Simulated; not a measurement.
# How long does CCSDT(Q) take for Ge2SiH?

Ge2SiH has 4 atoms, and is taken here as neutral and with spin multiplicity 4, which need not be its ground state. A run at the CCSDT(Q)/cc-pVTZ level (134 basis functions) finished in 85 s, on one NVIDIA H100 GPU and 2 threads of an AMD EPYC 7R13 (Zen 3).

Neighbour distances: Ge–Ge 2.53 Å, Ge–Si 2.21 to 2.39 Å, Si–H 1.49 Å. Single points, run with an electronic-structure code. Settings: cc-pVTZ (134 functions).

| Method | Energy (hartree) | Correlation energy (hartree) | Wall time | Hardware | Notes |
| --- | --- | --- | --- | --- | --- |
| PBE | −4443.30255 | – | 5.5 s | 1 × NVIDIA H100 + 2 threads, AMD EPYC 7R13 (Zen 3) | unrestricted |
| r²SCAN | −4444.02793 | – | 8.0 s | 1 × NVIDIA H100 + 2 threads, AMD EPYC 7R13 (Zen 3) | unrestricted |
| HF | −4440.22981 | – | 68 s | 1 thread, AMD EPYC 7R13 (Zen 3) | unrestricted |
| B3LYP | −4444.17712 | – | 5.5 s | 1 × NVIDIA H100 + 2 threads, AMD EPYC 7R13 (Zen 3) | unrestricted |
| PBE0 | −4443.42808 | – | 2.9 s | 1 × NVIDIA H100 + 2 threads, AMD EPYC 7R13 (Zen 3) | unrestricted |
| ωB97M-V | −4443.81364 | – | 5.5 s | 1 × NVIDIA H100 + 2 threads, AMD EPYC 7R13 (Zen 3) | unrestricted |
| PBE-QIDH | −4442.56876 | – | 3.5 s | 1 × NVIDIA H100 + 2 threads, AMD EPYC 7R13 (Zen 3) | 33 frozen orbitals; unrestricted |
| RPA@PBE | −4440.69324 | −0.52170 | 8.0 s | 1 × NVIDIA H100 + 2 threads, AMD EPYC 7R13 (Zen 3) | 33 frozen orbitals; unrestricted |
| CCSD(T) | −4440.55356 | −0.33658 | 64 s | 1 × NVIDIA H100 + 2 threads, AMD EPYC 7R13 (Zen 3) | 33 frozen orbitals; restricted open-shell |
| CCSDT(Q) | −4440.55710 | −0.34012 | 85 s | 1 × NVIDIA H100 + 2 threads, AMD EPYC 7R13 (Zen 3) | 33 frozen orbitals; restricted open-shell |

No ratio to PBE is drawn for the higher levels, because of different settings or searches for a lower state. ⟨S²⟩ of the unrestricted determinant reaches 4.13, against 3.75 for a pure spin state. CCSDT(Q) lies 3.54 millihartree below CCSD(T).

The CCSDT(Q) run was launched with `dft run in.yaml --threads 2 --pin off --events-out ev --progress --plain --max-ram 24576MiB --backend cuda --devices 0, --max-vram 18GiB`.

Times are wall-clock times, each measured once on a shared host, where other jobs can slow it. Other jobs may have used the GPU too. The times of the program are those of a development build of December 2026. Unless noted, its times include a search for a lower state from other starts. The results hold for the settings shown, and need not be converged.
